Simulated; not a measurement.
# What HF and r²SCAN cost for CH4NOS

CH4NOS has 8 atoms, and is taken here with a charge of −1 and with spin multiplicity 1. A run at the r²SCAN-D4/def2-SVPD level (122 basis functions) took 2.0 s, on 2 threads of an Arm Neoverse V1. Every run below took under ten seconds.

Neighbour distances include: C–O 1.28 Å, C–N 1.28 Å, S–H 1.33 to 1.50 Å, N–H 1.02 Å. No bond of normal length joins CH2NO and H2S, which come within 1.35 Å. Single points, computed with an electronic-structure code. Hardware for each run: 2 threads of an Arm Neoverse V1.
- r²SCAN-D4 (def2-SVPD, 122 functions; no search from other starts): 2.0 s; energy −568.38089 hartree
- HF (STO-3G, 28 functions): 0.10 s; energy −560.27171 hartree

No ratio is drawn from the two times, since the runs differ in settings.

The r²SCAN-D4/def2-SVPD run was launched with `dft run input.yaml --threads 2 --pin off --max-ram 4350MiB --events-out events.jsonl --progress --plain --runs-dir runs`.

Each time is the wall time of a single run on a host shared with other jobs, which makes it rough. The program was a development build of December 2026, and later builds may differ in speed. Unless noted, its times include a search for a lower state from other starts. Results belong to these settings; their convergence is not shown here.
